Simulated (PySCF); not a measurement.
# The cost of calculations on C4H6BF5

C4H6BF5 (SMILES FB(F)CCCC(F)(F)F) has 16 atoms, and is taken here as neutral and with spin multiplicity 1. An NMR calculation at the PBE0/pcSseg-1 level (200 basis functions) took 54 s in PySCF, on 1 thread of an Arm Neoverse N1.

Neighbour distances include: C–F 1.34 Å, B–F 1.32 Å, C–C 1.51 to 1.53 Å, B–C 1.56 Å. NMR calculations, run with PySCF 2.14.0 (with in-house routines). Settings: pcSseg-1 (200 functions); density fitting. Each run used 1 thread of an Arm Neoverse N1.

| Method | Mean C shielding (ppm) | Mean H shielding (ppm) | HOMO–LUMO gap (eV) | Wall time | Notes |
| --- | --- | --- | --- | --- | --- |
| KT2 | 132.6 | 29.72 | 7.31 | 65 s |  |
| PBE0 | 134.6 | 29.65 | 9.70 | 54 s | continuum solvent, methanol |

No cost ratio is given, since the runs differ in settings.

Each time is the wall time of a single run on a shared host, where other jobs can slow it. The results hold for the settings shown, and need not be converged.
